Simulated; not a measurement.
# Ga16SiAs14 at 3 levels of theory: results, times and hardware

The system is a supercell of composition Ga16SiAs14 with a charge of +2 per cell. A run at the HSE06 level (31 atoms, 1×1×1 shifted k mesh) finished in 67 s, on one NVIDIA H100 GPU and 2 threads of an AMD EPYC 7R13 (Zen 3), building on an earlier run. Every run below took under five minutes.

Cell: 31 atoms, edges of 9.812 Å, angles of 109.5°, 23.46 Å³ per atom. Single points with forces, computed with an electronic-structure code. Settings: a 1×1×1 shifted k mesh; spin-polarised; total moment held. Hardware for each run: one NVIDIA H100 GPU and 2 threads of an AMD EPYC 7R13 (Zen 3).
- PBE (plane waves to 550 eV with PAW (an earlier set)): 7.9 s; gap 0.16 eV, largest force 0.019 eV/Å, net moment 2.00 μB
- r²SCAN (plane waves to 500 eV with PAW (an earlier set)): 5.5 s; gap 0.27 eV, largest force 0.265 eV/Å, net moment 2.00 μB
- HSE06 (plane waves to 420 eV with PAW (an earlier set); started from an earlier run; also populations, field gradients and analysis of states): 67 s; largest force 0.274 eV/Å

No ratio to PBE is drawn for r²SCAN or HSE06, since the runs differ in settings. At one k point in this cell, the results of HSE06 may be off.

Times are wall-clock times, each measured once on a shared host, where other jobs can slow it. Other jobs may have used the GPU too. The program was a development build of December 2026, and later builds may differ in speed. With spin, its times can include a search for a lower state. Gaps lie between the cell's highest filled and lowest empty level on the k mesh. The 1×1×1 mesh is coarse, and a denser one would cost more. The results hold for the settings shown, and need not be converged.
